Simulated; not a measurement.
# EuN at 2 levels of theory: results, times and hardware

The system is a crystal of composition EuN. A run at the r²SCAN level (4 atoms, 10×10×8 k mesh) took 43 s, on 2 threads of an Arm Neoverse V2. Every run below took under a minute.

Cell: 4 atoms, space group P6_3/mmc, edges of 3.477, 3.477 and 6.026 Å, angles of 90°, 90° and 120°, 15.78 Å³ per atom. Single points with forces and stress, computed with an electronic-structure code. Settings: a 10×10×8 k mesh. Each run used 2 threads of an Arm Neoverse V2.
- PBE (plane waves to 420 eV with PAW; no spin polarisation): 6.1 s; no gap, pressure −11.0 GPa
- r²SCAN (plane waves to 500 eV with PAW; spin-polarised; also populations and fields on a grid): 43 s; no gap, pressure −0.1 GPa, net moment 12.00 μB

No ratio is drawn from the two times, since the runs differ in settings.

The r²SCAN run was launched with `dft run input.yaml --threads 2 --pin off --max-ram 2662MiB --backend cpu --events-out ev --progress --plain --runs-dir out`.

Times are wall-clock times, each measured once on a shared host, where other jobs can slow it. The program was a development build of December 2026, and later builds may differ in speed. With spin, its times can include a search for a lower state. The results hold for the settings shown, and need not be converged.
